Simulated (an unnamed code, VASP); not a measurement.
BeAu5: results and run times by method

The system is a crystal of composition BeAu5. A relaxation of cell and atoms at the r²SCAN level (6 atoms, 8×8×8 k mesh) needed 2.6 min in the unnamed code, on 1 thread of an Intel Xeon at 2.7 GHz.

Starting cell: 6 atoms, space group F-43m, edges of 5.396 Å, angles of 60°, 18.51 Å³ per atom. Relaxation of cell and atoms, run with the unnamed code. Settings: plane waves to 500 eV with PAW; an 8×8×8 k mesh; no spin polarisation. r²SCAN took 2.6 min on 1 thread of an Intel Xeon at 2.7 GHz. Result: relaxed volume 18.46 Å³/atom, no gap.

Starting cell: 6 atoms, space group F-43m, edges of 5.299 Å, angles of 60°, 17.53 Å³ per atom. Relaxation of cell and atoms, computed with VASP 6.6.1. Settings: plane waves to 600 eV with PAW (Au, Be); a 4×4×4 k mesh; no spin polarisation; PBE with 1 MPI rank on an Intel Xeon. Result: relaxed volume 18.91 Å³/atom, no gap.

The r²SCAN run was launched with:
    dft run input.yaml --threads 1 --pin off --max-ram 2560MiB --backend cpu --events-out ev --progress --plain --runs-dir out

Each time is the wall time of a single run on a host shared with other jobs, which makes it rough. The unnamed code was a development build of December 2026, and later builds may differ in speed. Results belong to these settings; their convergence is not shown here.
